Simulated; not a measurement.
# The cost of calculations on C4H8BFS

C4H8BFS (SMILES FC1CCCBS1) has 15 atoms, and is taken here as neutral and with spin multiplicity 1. A run at the CCSD(T)/def2-SVP level (142 basis functions) needed 28 s, on 4 threads of an Arm Neoverse V1. Every run below took under a minute.

Neighbour distances include: C–S 1.85 Å, B–S 1.78 Å, C–F 1.38 Å, C–C 1.51 to 1.53 Å. Single points, computed with an electronic-structure code. Each run used 4 threads of an Arm Neoverse V1.

| Method | Basis | Energy (hartree) | Correlation energy (hartree) | Wall time | Notes |
| --- | --- | --- | --- | --- | --- |
| MP2 | def2-TZVPP (340 functions) | −679.12905 | −1.19839 | 9.0 s | 11 frozen orbitals |
| CCSD(T) | def2-SVP (142 functions) | −678.52543 | −1.05373 | 28 s | 11 frozen orbitals |

No cost ratio is given, since the runs differ in settings.

Another geometry was used too. Neighbour distances include: C–S 1.84 Å, B–S 1.76 Å, C–F 1.37 Å, C–C 1.52 to 1.54 Å. Single point, run with an electronic-structure code. Settings: def2-SVP (142 functions); no search from other starts. r²SCAN-D4 took 2.1 s on 4 threads of an Arm Neoverse V1. Result: energy −679.63173 hartree.

The CCSD(T)/def2-SVP run was launched with `dft run input.yaml --threads 4 --pin off --max-ram 7830MiB --events-out events.jsonl --progress --plain --runs-dir runs`.

Times are wall-clock times, each measured once on a host shared with other jobs, which makes it rough. The times of the program are those of a development build of December 2026. Unless noted, its times include a search for a lower state from other starts. Results belong to these settings; their convergence is not shown here.
